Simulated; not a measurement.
# How long does r²SCAN take for Zr2O?

The system is a crystal of composition Zr2O. A relaxation of cell and atoms at the r²SCAN level (6 atoms, 4×4×4 k mesh) needed 20 s, on 1 thread of an Arm Neoverse V2. Every run below took under a minute.

Starting cell: 6 atoms, space group Fd-3m, edges of 5.151 Å, angles of 60°, 16.11 Å³ per atom. Relaxations of cell and atoms, computed with an electronic-structure code. Settings: a 4×4×4 k mesh; no spin polarisation.
- PBE (plane waves to 420 eV with PAW): 13 s on 1 thread of an Arm Neoverse V1; relaxed volume 19.32 Å³/atom, no gap
- r²SCAN (plane waves to 500 eV with PAW): 20 s on 1 thread of an Arm Neoverse V2; relaxed volume 18.70 Å³/atom, no gap

No cost ratio is given, since the runs differ in hardware and settings.

The r²SCAN run was launched with `dft run input.yaml --threads 1 --pin off --max-ram 3072MiB --backend cpu --events-out ev --progress --plain --runs-dir out`.

Each time is the wall time of a single run on a host shared with other jobs, which makes it rough. The program was a development build of December 2026, and later builds may differ in speed. Results belong to these settings; their convergence is not shown here.
